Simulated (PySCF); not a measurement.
# What PBE and PBE0 cost for C4HF9

C4HF9 (SMILES FC(F)(F)C(C(F)(F)F)C(F)(F)F) has 14 atoms, and is taken here as neutral and with spin multiplicity 1. An NMR calculation at the PBE0/pcSseg-1 level (226 basis functions) finished in 34 s in PySCF, on 1 thread of an Arm Neoverse V2. Every run below took under five minutes.

Neighbour distances: C–F 1.33 Å, C–C 1.53 Å, C–H 1.10 Å. NMR calculations, computed with PySCF 2.14.0 (with in-house routines). Settings: density fitting.

| Method | Basis | Mean C shielding (ppm) | Mean H shielding (ppm) | HOMO–LUMO gap (eV) | Wall time | Hardware | Notes |
| --- | --- | --- | --- | --- | --- | --- | --- |
| PBE | pcSseg-2 (482 functions) | 62.9 | 27.83 | 9.50 | 3.1 min | 1 thread, Arm Neoverse V1 |  |
| PBE0 | pcSseg-1 (226 functions) | 75.8 | 27.64 | 13.10 | 34 s | 1 thread, Arm Neoverse V2 | continuum solvent, tetrahydrofuran |

No ratio is drawn from the two times, since the runs differ in hardware and settings.

Each time is the wall time of a single run on a shared host, where other jobs can slow it. The results hold for the settings shown, and need not be converged.
